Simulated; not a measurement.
# Timings for AgCu15I16: r²SCAN and HSE06

The system is a periodic cell of composition AgCu15I16. A run at the HSE06 level (64 atoms, 1×1×1 k mesh) finished in 54 s, on one NVIDIA GB200 GPU and 8 threads of an Arm Neoverse V2.

Cell: 64 atoms, edges of 11.939 Å, angles of 90°, 26.59 Å³ per atom. Single points with forces, populations and analysis of states, computed with an electronic-structure code. Settings: a 1×1×1 k mesh; no spin polarisation. Each one ran with one NVIDIA GB200 GPU and 8 threads of an Arm Neoverse V2.
- r²SCAN (plane waves to 500 eV with PAW): 6.4 s; gap 1.74 eV, largest force 0.073 eV/Å
- HSE06 (plane waves to 420 eV with PAW): 54 s; gap 2.72 eV, largest force 0.066 eV/Å

No ratio is drawn from the two times, since the runs differ in settings.

The HSE06 run was launched with `dft run in.yaml --threads 8 --pin off --max-ram 118750MiB --runs-dir r --events-out ev --progress --plain --backend cuda --devices 0, --max-vram 170GiB`.

Times are wall-clock times, each measured once on a host shared with other jobs, which makes it rough. Other jobs may have used the GPU too. The times of the program are those of a development build of December 2026. Gaps are read on the k mesh, which can miss the band edges. The results hold for the settings shown, and need not be converged.
